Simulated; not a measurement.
# Timings for C6H4ClN: r²SCAN, CCSD(T) and more

C6H4ClN (SMILES N#CC1=C(Cl)CC=C1) has 12 atoms, and is taken here as neutral and with spin multiplicity 1. A run at the CCSD(T)/def2-SVP level (136 basis functions) needed 26 s, on 4 threads of an Arm Neoverse V1.

Neighbour distances: C–Cl 1.71 Å, C–N 1.16 Å, C–C 1.35 to 1.50 Å, C–H 1.09 to 1.11 Å. Single points, computed with an electronic-structure code. Each run used 4 threads of an Arm Neoverse V1.
- MP2 (def2-TZVPP, 315 functions; 12 frozen orbitals): 13 s; energy −744.86520 hartree, correlation energy −1.31280 hartree
- CCSD(T) (def2-SVP, 136 functions; 12 frozen orbitals): 26 s; energy −744.23185 hartree, correlation energy −1.15561 hartree

No cost ratio is given, since the runs differ in settings.

Another geometry was used too. Neighbour distances: C–Cl 1.70 Å, C–N 1.15 Å, C–C 1.34 to 1.49 Å, C–H 1.07 to 1.09 Å. Single point, computed with an electronic-structure code. Settings: def2-SVP (136 functions); no search from other starts. r²SCAN-D4 took 2.0 s on 4 threads of an Arm Neoverse V1. Result: energy −745.39515 hartree.

The CCSD(T)/def2-SVP run was launched with `dft run input.yaml --threads 4 --pin off --max-ram 7830MiB --events-out events.jsonl --progress --plain --runs-dir runs`.

Each time is the wall time of a single run on a host shared with other jobs, which makes it rough. The times of the program are those of a development build of December 2026. Unless noted, its times include a search for a lower state from other starts. The results hold for the settings shown, and need not be converged.
